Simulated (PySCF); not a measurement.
# Timings for C4H4O3S: B97-2 and PBE0

C4H4O3S (SMILES O=S(=O)(O)C=C1C=C1) has 12 atoms, and is taken here as neutral and with spin multiplicity 1. An NMR calculation at the PBE0/pcSseg-1 level (163 basis functions) finished in 20 s in PySCF, on 1 thread of an Arm Neoverse V1. Every run below took under a minute.

Neighbour distances include: S–O 1.43 to 1.63 Å, C–S 1.76 Å, C–C 1.31 to 1.44 Å, O–H 0.96 Å. NMR calculations, computed with PySCF 2.14.0 (with in-house routines). Settings: pcSseg-1 (163 functions); density fitting. Hardware for each run: 1 thread of an Arm Neoverse V1.

| Method | Mean C shielding (ppm) | Mean H shielding (ppm) | HOMO–LUMO gap (eV) | Wall time | Notes |
| --- | --- | --- | --- | --- | --- |
| B97-2 | 62.0 | 25.09 | 5.65 | 17 s |  |
| PBE0 | 59.6 | 24.95 | 5.95 | 20 s | also field gradients |

No cost ratio is given, since the runs differ in settings.

Times are wall-clock times, each measured once on a shared host, where other jobs can slow it. Results belong to these settings; their convergence is not shown here.
